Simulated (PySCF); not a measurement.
# C4H6O2 at 2 levels of theory: results, times and hardware

C4H6O2 (SMILES C=COC(=C)O) has 12 atoms, and is taken here as neutral and with spin multiplicity 1. A run at the ωB97X-D3(BJ)/def2-TZVP level (222 basis functions) needed 13 s in PySCF, on 1 thread of an Arm Neoverse V1. Every run below took under a minute.

Neighbour distances: C–O 1.34 to 1.36 Å, C–C 1.33 to 1.34 Å, O–H 0.97 Å, C–H 1.09 to 1.10 Å. TDDFT calculation with polarisability, computed with PySCF 2.14.0 (with in-house routines). Settings: def2-SVPD (174 functions); density fitting. CAM-B3LYP (6 singlets) took 19 s on 1 thread of an Arm Neoverse V1. Result: lowest singlet excitation 6.02 eV, HOMO–LUMO gap 8.91 eV.

The geometry is the same as above. Single point, computed with PySCF 2.14.0 (with in-house routines). Settings: def2-TZVP (222 functions); density fitting. ωB97X-D3(BJ) took 13 s on 1 thread of an Arm Neoverse V1. Result: energy −306.64851 hartree, HOMO–LUMO gap 11.06 eV, dipole 1.54 D.

Times are wall-clock times, each measured once on a host shared with other jobs, which makes it rough. The results hold for the settings shown, and need not be converged.
